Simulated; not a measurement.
# CH6BClS at 2 levels of theory: results, times and hardware

CH6BClS has 10 atoms, and is taken here as neutral and with spin multiplicity 1. A geometry optimisation at the BHLYP/6-31G* level (80 basis functions) needed 1.8 min, on 1 thread of an Arm Neoverse V2.

Neighbour distances at the start include: B–S 1.86 Å, B–C 1.56 Å, Cl–H 1.33 Å, S–H 1.34 Å. No bond of normal length joins CH5BS and HCl, which come within 2.60 Å. Geometry optimisation, computed with an electronic-structure code. Settings: 6-31G* (80 functions). BHLYP took 1.8 min on 1 thread of an Arm Neoverse V2. Result: energy −924.90217 hartree, dipole 3.24 D.

Neighbour distances at the start include: B–S 1.86 Å, B–C 1.56 Å, Cl–H 1.34 Å, S–H 1.36 Å. No bond of normal length joins CH5BS and HCl, which come within 2.59 Å. Geometry optimisation, computed with an electronic-structure code. Settings: 6-31G* (80 functions). PBE-D4 took 36 s on 1 thread of an Arm Neoverse V2. Result: energy −924.47968 hartree, dipole 2.80 D.

The BHLYP run was launched with `dft run input.yaml --threads 1 --pin off --max-ram 2048MiB --backend cpu --events-out ev --progress --plain --runs-dir out`.

Each time is the wall time of a single run on a shared host, where other jobs can slow it. The times of the program are those of a development build of December 2026. Unless noted, its times include a search for a lower state from other starts. Results belong to these settings; their convergence is not shown here.
